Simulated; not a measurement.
C2H3AlTe: results and run times by method

C2H3AlTe has 7 atoms, and is taken here with a charge of −1 and with spin multiplicity 2. A run at the PBE-QIDH/def2-mTZVP level (105 basis functions) took 23 s, on 2 threads of an Arm Neoverse V1.

Neighbour distances include: C–Te 2.08 Å, Al–C 1.85 to 1.87 Å, C–C 1.37 Å, Te–H 1.66 Å. Single point with forces, computed with an electronic-structure code. Settings: def2-mTZVP (105 functions); unrestricted; core potential. PBE-QIDH (11 frozen orbitals) took 23 s on 2 threads of an Arm Neoverse V1. Result: energy −587.76658 hartree.

Another geometry was used too. Neighbour distances include: C–Te 1.92 Å, Al–C 2.06 to 2.11 Å, C–C 1.56 Å, Te–H 2.02 Å. The geometry need not be a minimum. Single point, run with an electronic-structure code. Settings: ANO-RCC-VTZP (204 functions); unrestricted. B3LYP5 took 2.3 min on 2 threads of an Arm Neoverse V1. Result: energy −7112.99552 hartree.

The PBE-QIDH/def2-mTZVP run was launched with:
    dft run in.yaml --threads 2 --pin off --events-out ev --progress --plain --max-ram 4352MiB

Times are wall-clock times, each measured once on a host shared with other jobs, which makes it rough. The program was a development build of December 2026, and later builds may differ in speed. Unless noted, its times include a search for a lower state from other starts. Results belong to these settings; their convergence is not shown here.
